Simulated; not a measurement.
# The cost of calculations on Li4Br3Cl

The system is a periodic cell of composition Li4Br3Cl. A run at the r²SCAN level (64 atoms, 1×1×1 shifted k mesh) needed 5.1 s, on one NVIDIA GB300 GPU and 8 threads of an Arm Neoverse V2. Every run below took under ten seconds.

Cell: 64 atoms, space group P1, edges of 10.666 Å, angles of 90°, 18.96 Å³ per atom. Single point with forces, populations and analysis of states, computed with an electronic-structure code. Settings: plane waves to 500 eV with PAW; a 1×1×1 shifted k mesh; no spin polarisation; symmetry off. r²SCAN took 5.1 s on one NVIDIA GB300 GPU and 8 threads of an Arm Neoverse V2. Result: gap 6.72 eV, largest force 0.027 eV/Å.

Starting cell: 64 atoms, space group P1, edges of 10.650 Å, angles of 90°, 18.87 Å³ per atom. Relaxation of the atoms and part of the cell, run with an electronic-structure code. Further output: populations. Settings: plane waves to 420 eV with PAW; a 1×1×1 shifted k mesh; no spin polarisation; symmetry off. PBEsol took 5.4 s on one NVIDIA GB300 GPU and 8 threads of an Arm Neoverse V2. Result: relaxed volume 18.96 Å³/atom, gap 5.68 eV.

The r²SCAN run was launched with `dft run in.yaml --threads 8 --pin off --max-ram 118750MiB --runs-dir r --events-out ev --progress --plain --backend cuda --devices 0,`.

Each time is the wall time of a single run on a shared host, where other jobs can slow it. Other jobs may have used the GPU too. The program was a development build of December 2026, and later builds may differ in speed. Gaps are read on the k mesh, which can miss the band edges. Results belong to these settings; their convergence is not shown here.
